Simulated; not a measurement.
# What BLYP and CCSD(T) cost for C3H7FO

C3H7FO (SMILES CC(F)CO) has 12 atoms, and is taken here as neutral and with spin multiplicity 1. A run at the CCSD(T)/def2-TZVPP level (253 basis functions) needed 3.3 min, on 4 threads of an Arm Neoverse V2.

Neighbour distances include: C–F 1.40 Å, C–O 1.40 Å, C–C 1.50 to 1.51 Å, O–H 0.96 Å. Single points, run with an electronic-structure code. Each one ran with 4 threads of an Arm Neoverse V2.

| Method | Basis | Energy (hartree) | Correlation energy (hartree) | HOMO–LUMO gap (eV) | Dipole (D) | Wall time | Notes |
| --- | --- | --- | --- | --- | --- | --- | --- |
| BLYP-D4 | def2-TZVPP (253 functions) | −293.64577 | – | 6.67 | – | 2.0 s |  |
| revPBE-D4 | def2-TZVPP (253 functions) | −293.64617 | – | 6.78 | – | 2.0 s |  |
| B97M-V | def2-TZVPP (253 functions) | −293.66149 | – | 7.49 | – | 9.0 s |  |
| r²SCAN-D4 | def2-TZVPP (253 functions) | −293.56863 | – | 7.83 | 1.69 | 4.5 s | also forces |
| HSE06-D4 | def2-TZVPP (253 functions) | −293.38957 | – | 8.50 | – | 2.8 s |  |
| PBE0-D4 | def2-TZVPP (253 functions) | −293.40477 | – | 9.28 | – | 2.6 s |  |
| r²SCANh-D4 | def2-TZVPP (253 functions) | −293.55456 | – | 8.76 | – | 4.6 s |  |
| B2PLYP | def2-TZVPP (253 functions) | −293.50458 | – | – | – | 5.0 s | 5 frozen orbitals |
| MP2 | def2-QZVPP (495 functions) | −293.20120 | −1.08719 | – | – | 27 s | 5 frozen orbitals |
| RPA@PBE | def2-TZVPP (253 functions) | −293.65658 | −1.61028 | – | – | 5.5 s | 5 frozen orbitals |
| CCSD(T) | def2-TZVPP (253 functions) | −293.18271 | −1.08218 | – | – | 3.3 min | 5 frozen orbitals |

At the same numerical settings on the same kind of machine, B2PLYP/def2-TZVPP took about 2.5 times as long as BLYP-D4/def2-TZVPP, RPA@PBE/def2-TZVPP about 2.8 times and CCSD(T)/def2-TZVPP about 98 times. No ratio to BLYP-D4/def2-TZVPP is drawn for r²SCAN-D4/def2-TZVPP or MP2/def2-QZVPP, since the runs differ in settings.

The CCSD(T)/def2-TZVPP run was launched with `dft run in.yaml --threads 4 --pin off --events-out ev --progress --plain --max-ram 10444MiB`.

Each time is the wall time of a single run on a shared host, where other jobs can slow it. The program was a development build of December 2026, and later builds may differ in speed. Unless noted, its times include a search for a lower state from other starts. The results hold for the settings shown, and need not be converged.
